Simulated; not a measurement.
# Li7Al2 at 3 levels of theory: results, times and hardware

Li7Al2 has 9 atoms, and is taken here as neutral and with spin multiplicity 2. A run at the PBE0-D4/def2-TZVPD level (205 basis functions) finished in 23 s, on 4 threads of an Arm Neoverse V2, building on an earlier run. Every run below took under a minute.

Neighbour distances: Al–Al 2.47 Å, Li–Al 2.61 to 2.89 Å, Li–Li 2.84 to 3.19 Å. Single points, computed with an electronic-structure code. Settings: def2-TZVPD (205 functions); unrestricted; no search from other starts; started from an earlier run. Hardware for each run: 4 threads of an Arm Neoverse V2.
- PBE-D4: 8.0 s; energy −537.10319 hartree
- r²SCAN-D4: 43 s; energy −537.42593 hartree
- PBE0-D4: 23 s; energy −537.16514 hartree

No ratio to PBE-D4 is drawn for r²SCAN-D4 or PBE0-D4, because of a start from an earlier run. ⟨S²⟩ of the unrestricted determinant reaches 1.11, against 0.75 for a pure spin state.

The PBE0-D4 run was launched with `dft run in.yaml --threads 4 --pin off --events-out ev --progress --plain --max-ram 3916MiB`.

Each time is the wall time of a single run on a shared host, where other jobs can slow it. The times of the program are those of a development build of December 2026. Results belong to these settings; their convergence is not shown here.
